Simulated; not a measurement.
# Timings for PuPaO4: BLYP, r²SCAN and more

The system is a periodic cell of composition PuPaO4. A relaxation at fixed volume at the r²SCAN-D3(BJ)-ATM+U level (6 atoms, 6×6×4 k mesh) finished in 95 s, on 8 threads of an Arm Neoverse N1, building on an earlier run. Every run below took under five minutes.

Starting cell: 6 atoms, edges of 3.844, 3.889 and 5.585 Å, angles of 90°, 13.91 Å³ per atom. Relaxations at fixed volume, run with an electronic-structure code. Further output: populations. Settings: a 6×6×4 k mesh; spin-polarised; started from an earlier run. Hardware for each run: 8 threads of an Arm Neoverse N1.
- BLYP-D3(BJ)+U (plane waves to 420 eV with PAW; U = 3 eV on Pa, 4 eV on Pu): 34 s; gap 1.09 eV, net moment 5.00 μB
- PBEsol+U (plane waves to 420 eV with PAW; U = 3 eV on Pa, 4 eV on Pu): 28 s; gap 1.09 eV, net moment 5.00 μB
- r²SCAN-D3(BJ)-ATM+U (plane waves to 500 eV with PAW; U = 1 eV on Pa, 2 eV on Pu): 95 s; gap 0.37 eV, net moment 5.00 μB

No ratio to BLYP-D3(BJ)+U is drawn for r²SCAN-D3(BJ)-ATM+U, since the runs differ in settings.

The r²SCAN-D3(BJ)-ATM+U run was launched with `dft run input.yaml --threads 8 --pin off --max-ram 12288MiB --backend cpu --events-out ev --progress --plain --runs-dir out`.

Times are wall-clock times, each measured once on a shared host, where other jobs can slow it. The times of the program are those of a development build of December 2026. Gaps are read on the k mesh, which can miss the band edges. Some runs may not have reached the lowest state. Results belong to these settings; their convergence is not shown here.
